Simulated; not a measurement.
# GePH4OCl3 at 2 levels of theory: results, times and hardware

GePH4OCl3 has 10 atoms, and is taken here as neutral and with spin multiplicity 1. A geometry optimisation at the PBE0-D4/def2-SVP level (138 basis functions) needed 1.9 min, on 4 threads of an Arm Neoverse V1. Every run below took under five minutes.

Neighbour distances at the start: Ge–Cl 2.13 to 2.14 Å, Ge–O 1.76 Å, P–H 1.42 to 1.43 Å, O–H 0.97 Å. No bond of normal length joins GeHOCl3 and PH3, which come within 2.21 Å. Geometry optimisation, computed with an electronic-structure code. Settings: def2-SVP (138 functions). PBE0-D4 took 1.9 min on 4 threads of an Arm Neoverse V1. Result: energy −3874.95084 hartree, dipole 1.13 D.

Neighbour distances at the start: Ge–Cl 2.14 to 2.20 Å, Ge–O 1.77 Å, P–H 1.42 to 1.44 Å, O–H 0.98 Å. No bond of normal length joins GeHOCl3 and PH3, which come within 2.57 Å. Geometry optimisation, computed with an electronic-structure code. Settings: def2-SVP (138 functions). PBE-D4 took 76 s on 4 threads of an Arm Neoverse N1. Result: energy −3874.74894 hartree, dipole 2.46 D.

The PBE0-D4 run was launched with `dft run input.yaml --threads 4 --pin off --max-ram 5120MiB --backend cpu --events-out ev --progress --plain --runs-dir out`.

Each time is the wall time of a single run on a shared host, where other jobs can slow it. The program was a development build of December 2026, and later builds may differ in speed. Unless noted, its times include a search for a lower state from other starts. Results belong to these settings; their convergence is not shown here.
